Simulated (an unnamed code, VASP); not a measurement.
# What r²SCAN cost for CaGa2P2

The system is a crystal of composition CaGa2P2. A relaxation of cell and atoms at the r²SCAN+rVV10 level (10 atoms, 6×6×6 k mesh) finished in 2.5 min in the unnamed code, on 4 threads of an Arm Neoverse V2.

Starting cell: 10 atoms, space group I4_1/amd, edges of 7.497 Å, angles of 135.3°, 135.3° and 65.1°, 20.55 Å³ per atom. Relaxation of cell and atoms, run with the unnamed code. Settings: plane waves to 500 eV with PAW; a 6×6×6 k mesh; no spin polarisation. r²SCAN+rVV10 took 2.5 min on 4 threads of an Arm Neoverse V2. Result: relaxed volume 21.55 Å³/atom, no gap.

The cell is the same as at the start above. Single point with forces, stress and fields on a grid, computed with VASP 6.6.1. Settings: plane waves to 500 eV with PAW (Ca_sv, Ga_d, P); a 6×6×6 k mesh; no spin polarisation. PBEsol result: no gap, pressure 0.1 GPa, largest force 0.030 eV/Å.

The r²SCAN+rVV10 run was launched with `dft run input.yaml --threads 4 --pin off --max-ram 4608MiB --backend cpu --events-out ev --progress --plain --runs-dir out`.

Each time is the wall time of a single run on a shared host, where other jobs can slow it. The unnamed code was a development build of December 2026, and later builds may differ in speed. The results hold for the settings shown, and need not be converged.
